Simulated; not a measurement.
# How long does CCSD(T) take for NbSeCl3?

NbSeCl3 has 5 atoms, and is taken here with a charge of +1 and with spin multiplicity 2. A run at the CCSD(T)/def2-SVP level (117 basis functions) took 56 s, on 4 threads of an Arm Neoverse V2, building on an earlier run. Every run below took under a minute.

Neighbour distances: Nb–Se 2.25 Å, Nb–Cl 2.27 Å. Single points, computed with an electronic-structure code. Settings: unrestricted; no search from other starts; core potential; started from an earlier run. Each one ran with 4 threads of an Arm Neoverse V2.

| Method | Basis | Energy (hartree) | Correlation energy (hartree) | Wall time | Notes |
| --- | --- | --- | --- | --- | --- |
| PBE-D4 | def2-TZVP (199 functions) | −3838.21453 | – | 13 s |  |
| r²SCAN-D4 | def2-TZVP (199 functions) | −3839.03024 | – | 38 s |  |
| PBE0-D4 | def2-TZVP (199 functions) | −3838.33965 | – | 25 s |  |
| CCSD(T) | def2-SVP (117 functions) | −3834.86137 | −0.99752 | 56 s | 24 frozen orbitals |

No ratio to PBE-D4/def2-TZVP is drawn for r²SCAN-D4/def2-TZVP, PBE0-D4/def2-TZVP or CCSD(T)/def2-SVP, because of different settings or a start from an earlier run.

The CCSD(T)/def2-SVP run was launched with `dft run in.yaml --threads 4 --pin off --events-out ev --progress --plain --max-ram 3916MiB`.

Times are wall-clock times, each measured once on a host shared with other jobs, which makes it rough. The times of the program are those of a development build of December 2026. The results hold for the settings shown, and need not be converged.
